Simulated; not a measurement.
C3H5FSe at 2 levels of theory: results, times and hardware

C3H5FSe has 10 atoms, and is taken here with a charge of +1 and with spin multiplicity 2. A run at the PBE0/x2c-TZVPPall level (242 basis functions) finished in 32 s, on 4 threads of an Arm Neoverse V2. Every run below took under a minute.

Neighbour distances: C–Se 1.89 to 1.95 Å, C–F 1.34 Å, C–C 1.32 Å, C–H 1.08 to 1.09 Å. Single point with forces, computed with an electronic-structure code. Settings: def2-TZVPP (242 functions); unrestricted. SVWN5 took 2.9 s on 4 threads of an Arm Neoverse V2. Result: energy −2613.33311 hartree.

Another geometry was used too. Neighbour distances: C–Se 1.82 to 1.87 Å, C–F 1.29 Å, C–C 1.27 Å, C–H 1.04 to 1.05 Å. The geometry need not be a minimum. Single point with forces, run with an electronic-structure code. Settings: x2c-TZVPPall (242 functions); unrestricted. PBE0 took 32 s on 4 threads of an Arm Neoverse V2. Result: energy −2646.37919 hartree.

The PBE0/x2c-TZVPPall run was launched with:
    dft run in.yaml --threads 4 --pin off --events-out ev --progress --plain --max-ram 10444MiB

Each time is the wall time of a single run on a host shared with other jobs, which makes it rough. The times of the program are those of a development build of December 2026. Unless noted, its times include a search for a lower state from other starts. The results hold for the settings shown, and need not be converged.
